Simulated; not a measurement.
# What HF and r²SCAN cost for C4H7ClOSi

C4H7ClOSi (SMILES ClCC1C=CO[SiH2]1) has 14 atoms, and is taken here as neutral and with spin multiplicity 1. A run at the r²SCAN-D4/def2-SVP level (141 basis functions) took 2.0 s, on 4 threads of an Arm Neoverse V1. Every run below took under ten seconds.

Neighbour distances include: C–Cl 1.78 Å, Si–O 1.65 Å, Si–C 1.93 Å, C–O 1.37 Å. Single points, computed with an electronic-structure code. Hardware for each run: 4 threads of an Arm Neoverse V1.

| Method | Basis | Energy (hartree) | Wall time | Notes |
| --- | --- | --- | --- | --- |
| r²SCAN-D4 | def2-SVP (141 functions) | −980.96547 | 2.0 s | no search from other starts |
| HF | STO-3G (50 functions) | −967.73911 | 0.22 s |  |

No ratio is drawn from the two times, since the runs differ in settings.

The r²SCAN-D4/def2-SVP run was launched with `dft run input.yaml --threads 4 --pin off --max-ram 7830MiB --events-out events.jsonl --progress --plain --runs-dir runs`.

Times are wall-clock times, each measured once on a shared host, where other jobs can slow it. The times of the program are those of a development build of December 2026. Unless noted, its times include a search for a lower state from other starts. The results hold for the settings shown, and need not be converged.
